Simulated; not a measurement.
The cost of calculations on GaSi70N96

The system is a supercell of composition GaSi70N96 with a charge of −4 per cell. A run at the r²SCAN level (167 atoms, 1×1×1 k mesh) took 62 s, on 8 threads of an Intel Xeon 6975P-C (Granite Rapids). Every run below took under five minutes.

Cell: 167 atoms, edges of 13.273, 13.273 and 11.705 Å, angles of 90°, 90° and 120°, 10.69 Å³ per atom. Single points with forces, run with an electronic-structure code. Settings: spin-polarised; total moment held. Each run used 8 threads of an Intel Xeon 6975P-C (Granite Rapids).

Method  Basis                         k mesh         Gap (eV)  Largest force (eV/Å)  Net moment (μB)  Wall time
PBE     PAW (an earlier set), 420 eV  1×1×1 shifted  0.17      0.085                 1.00             55 s
r²SCAN  PAW (an earlier set), 500 eV  1×1×1          0.39      0.527                 1.00             62 s

No cost ratio is given, since the runs differ in settings.

The r²SCAN run was launched with:
    dft run input.yaml --threads 8 --pin off --max-ram 19783MiB --backend cpu --events-out ev --progress --plain --runs-dir out

Times are wall-clock times, each measured once on a host shared with other jobs, which makes it rough. The times of the program are those of a development build of December 2026. With spin, its times can include a search for a lower state. Gaps lie between the cell's highest filled and lowest empty level on the k mesh. The results hold for the settings shown, and need not be converged.
